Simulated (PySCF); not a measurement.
# Timings for AsF6: B3LYP and PBE0

AsF6 (SMILES F[As-](F)(F)(F)(F)F) has 7 atoms, and is taken here with a charge of −1 and with spin multiplicity 1. An NMR calculation at the PBE0/pcSseg-2 level (279 basis functions) finished in 33 s in PySCF, on 1 thread of an Arm Neoverse V1. Every run below took under a minute.

Neighbour distances: As–F 1.75 Å. TDDFT calculation with polarisability, computed with PySCF 2.14.0 (with in-house routines). Settings: def2-SVPD (176 functions); density fitting; continuum solvent, chloroform. B3LYP (6 singlets) took 19 s on 1 thread of an Arm Neoverse V1. Result: lowest singlet excitation 7.83 eV, HOMO–LUMO gap 9.23 eV.

The geometry is the same as above. NMR calculation, run with PySCF 2.14.0 (with in-house routines). Settings: pcSseg-2 (279 functions); density fitting. PBE0 took 33 s on 1 thread of an Arm Neoverse V1. Result: HOMO–LUMO gap 10.30 eV.

Times are wall-clock times, each measured once on a host shared with other jobs, which makes it rough. Results belong to these settings; their convergence is not shown here.
